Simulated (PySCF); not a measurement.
# Timings for C4H10O3S: BLYP and PBE0

C4H10O3S (SMILES CCOS(=O)(=O)CC) has 18 atoms, and is taken here as neutral and with spin multiplicity 1. An NMR calculation at the PBE0/pcSseg-1 level (193 basis functions) took 30 s in PySCF, on 1 thread of an Intel Xeon Platinum 8488C (Sapphire Rapids).

Neighbour distances include: S–O 1.43 to 1.62 Å, C–S 1.80 Å, C–O 1.42 Å, C–C 1.51 to 1.52 Å. NMR calculations, computed with PySCF 2.14.0 (with in-house routines). Settings: density fitting. Hardware for each run: 1 thread of an Intel Xeon Platinum 8488C (Sapphire Rapids).

| Method | Basis | Mean C shielding (ppm) | Mean H shielding (ppm) | HOMO–LUMO gap (eV) | Wall time | Notes |
| --- | --- | --- | --- | --- | --- | --- |
| BLYP | pcseg-1 (166 functions) | 150.4 | 29.55 | 6.93 | 32 s |  |
| PBE0 | pcSseg-1 (193 functions) | 150.4 | 29.36 | 9.57 | 30 s | also field gradients |

No ratio is drawn from the two times, since the runs differ in settings.

Each time is the wall time of a single run on a shared host, where other jobs can slow it. Results belong to these settings; their convergence is not shown here.
